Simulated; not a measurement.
# What PBE and CCSDT(Q) cost for GePHF

GePHF has 4 atoms, and is taken here as neutral and with spin multiplicity 2. A run at the CCSDT(Q)/cc-pVDZ level (64 basis functions) finished in 20 s, on one NVIDIA H100 GPU and 2 threads of an AMD EPYC 7R13 (Zen 3).

Neighbour distances: Ge–P 2.39 Å, P–F 1.60 Å, P–H 1.43 Å. Single points, computed with an electronic-structure code. Settings: cc-pVDZ (64 functions).

| Method | Energy (hartree) | Correlation energy (hartree) | Dipole (D) | Wall time | Hardware | Notes |
| --- | --- | --- | --- | --- | --- | --- |
| PBE | −2518.16614 | – | – | 3.6 s | 1 thread, AMD EPYC 7R13 (Zen 3) | unrestricted |
| r²SCAN | −2518.64943 | – | 1.36 | 8.5 s | 1 thread, AMD EPYC 7R13 (Zen 3) | unrestricted; also forces |
| HF | −2516.06986 | – | – | 4.9 s | 1 thread, AMD EPYC 7R13 (Zen 3) | unrestricted |
| B3LYP | −2518.79490 | – | – | 3.9 s | 1 thread, AMD EPYC 7R13 (Zen 3) | unrestricted |
| BHLYP | −2518.67315 | – | – | 3.7 s | 1 thread, AMD EPYC 7R13 (Zen 3) | unrestricted |
| PBE0 | −2518.24441 | – | 1.56 | 4.8 s | 1 thread, AMD EPYC 7R13 (Zen 3) | unrestricted; also forces |
| B2PLYP | −2518.10679 | – | – | 4.6 s | 1 thread, AMD EPYC 7R13 (Zen 3) | 20 frozen orbitals; unrestricted |
| RPA@PBE | −2516.62224 | −0.59887 | – | 6.5 s | 1 thread, AMD EPYC 7R13 (Zen 3) | 20 frozen orbitals; unrestricted |
| CCSD(T) | −2516.46794 | −0.40173 | – | 27 s | 1 thread, AMD EPYC 7R13 (Zen 3) | 20 frozen orbitals; restricted open-shell; also forces |
| CCSDT(Q) | −2516.47048 | −0.40062 | – | 20 s | 1 × NVIDIA H100 + 2 threads, AMD EPYC 7R13 (Zen 3) | 20 frozen orbitals; unrestricted |

No ratio to PBE is drawn for the higher levels, because of different hardware or settings or searches for a lower state.

The CCSDT(Q) run was launched with `dft run in.yaml --threads 2 --pin off --events-out ev --progress --plain --max-ram 24576MiB --backend cuda --devices 0, --max-vram 18GiB`.

Each time is the wall time of a single run on a shared host, where other jobs can slow it. Other jobs may have used the GPU too. The program was a development build of December 2026, and later builds may differ in speed. Unless noted, its times include a search for a lower state from other starts. Results belong to these settings; their convergence is not shown here.
